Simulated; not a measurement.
# Sr5Te5: results and run times by method

Sr5Te5 has 10 atoms, and is taken here as neutral and with spin multiplicity 3, which need not be its ground state. A run at the PBE0-D4/def2-SVP level (245 basis functions) took 35 s, on 4 threads of an Intel Xeon Platinum 8488C (Sapphire Rapids).

Neighbour distances: Sr–Te 3.07 to 3.40 Å, Sr–Sr 3.74 to 4.83 Å. Single points, computed with an electronic-structure code. Settings: def2-SVP (245 functions); unrestricted; no search from other starts; core potential. Each run used 4 threads of an Intel Xeon Platinum 8488C (Sapphire Rapids).
- LDA (started from an earlier run): 9.5 s; energy −1491.82034 hartree
- PBE-D4 (started from an earlier run): 17 s; energy −1494.22371 hartree
- PBE0-D4: 35 s; energy −1494.30756 hartree

No ratio to PBE-D4 is drawn for PBE0-D4, since the runs differ in settings.

The PBE0-D4 run was launched with `dft run in.yaml --threads 4 --pin off --events-out ev --progress --plain --max-ram 6963MiB`.

Times are wall-clock times, each measured once on a shared host, where other jobs can slow it. The times of the program are those of a development build of December 2026. The results hold for the settings shown, and need not be converged.
